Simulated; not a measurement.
# CH3SiSn at 2 levels of theory: results, times and hardware

CH3SiSn (SMILES C=[Si]=[SnH]) has 6 atoms, and is taken here as neutral and with spin multiplicity 2. A run at the r²SCAN-D4/def2-SVP level (73 basis functions) took 4.5 s, on 1 thread of an Intel Xeon Platinum 8259CL (Cascade Lake).

Neighbour distances: Sn–Si 2.48 Å, Si–C 1.76 Å, Sn–H 1.83 Å, C–H 1.08 Å. Single points, computed with an electronic-structure code. Settings: unrestricted. Each one ran with 1 thread of an Intel Xeon Platinum 8259CL (Cascade Lake).

| Method | Basis | Energy (hartree) | Wall time | Notes |
| --- | --- | --- | --- | --- |
| r²SCAN-D4 | def2-SVP (73 functions) | −543.50778 | 4.5 s | no search from other starts; core potential |
| HF | STO-3G (44 functions) | −6287.87817 | 8.4 s |  |

No cost ratio is given, since the runs differ in settings. ⟨S²⟩ of the unrestricted determinant reaches 1.44, against 0.75 for a pure spin state.

The r²SCAN-D4/def2-SVP run was launched with `dft run input.yaml --threads 1 --pin off --max-ram 2610MiB --events-out events.jsonl --progress --plain --runs-dir runs`.

Each time is the wall time of a single run on a shared host, where other jobs can slow it. The times of the program are those of a development build of December 2026. Unless noted, its times include a search for a lower state from other starts. Results belong to these settings; their convergence is not shown here.
